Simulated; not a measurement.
# How long does CCSD(T) take for C4H4F4O?

C4H4F4O (SMILES FC1COC1C(F)(F)F) has 13 atoms, and is taken here as neutral and with spin multiplicity 1. A run at the CCSD(T)/def2-SVP level (146 basis functions) finished in 2.9 min, on 2 threads of an Intel Xeon at 2.5 GHz (Skylake/Cascade Lake).

Neighbour distances: C–F 1.34 to 1.37 Å, C–O 1.43 to 1.44 Å, C–C 1.51 to 1.54 Å, C–H 1.10 to 1.11 Å. Single points, run with an electronic-structure code. Hardware for each run: 2 threads of an Intel Xeon at 2.5 GHz (Skylake/Cascade Lake).

| Method | Basis | Energy (hartree) | Correlation energy (hartree) | Wall time | Notes |
| --- | --- | --- | --- | --- | --- |
| MP2 | def2-TZVPP (335 functions) | −628.51710 | −1.86478 | 47 s | 9 frozen orbitals |
| CCSD(T) | def2-SVP (146 functions) | −627.40824 | −1.52029 | 2.9 min | 9 frozen orbitals |

No ratio is drawn from the two times, since the runs differ in settings.

Another geometry was used too. Neighbour distances: C–F 1.33 to 1.36 Å, C–O 1.42 to 1.44 Å, C–C 1.53 to 1.54 Å, C–H 1.09 to 1.10 Å. Single point, run with an electronic-structure code. Settings: def2-SVP (146 functions); no search from other starts. r²SCAN-D4 took 5.7 s on 2 threads of an Intel Xeon at 2.5 GHz (Skylake/Cascade Lake). Result: energy −628.62180 hartree, HOMO–LUMO gap 7.19 eV.

The CCSD(T)/def2-SVP run was launched with `dft run input.yaml --threads 2 --pin off --max-ram 5220MiB --events-out events.jsonl --progress --plain --runs-dir runs`.

Times are wall-clock times, each measured once on a host shared with other jobs, which makes it rough. The program was a development build of December 2026, and later builds may differ in speed. Unless noted, its times include a search for a lower state from other starts. Results belong to these settings; their convergence is not shown here.
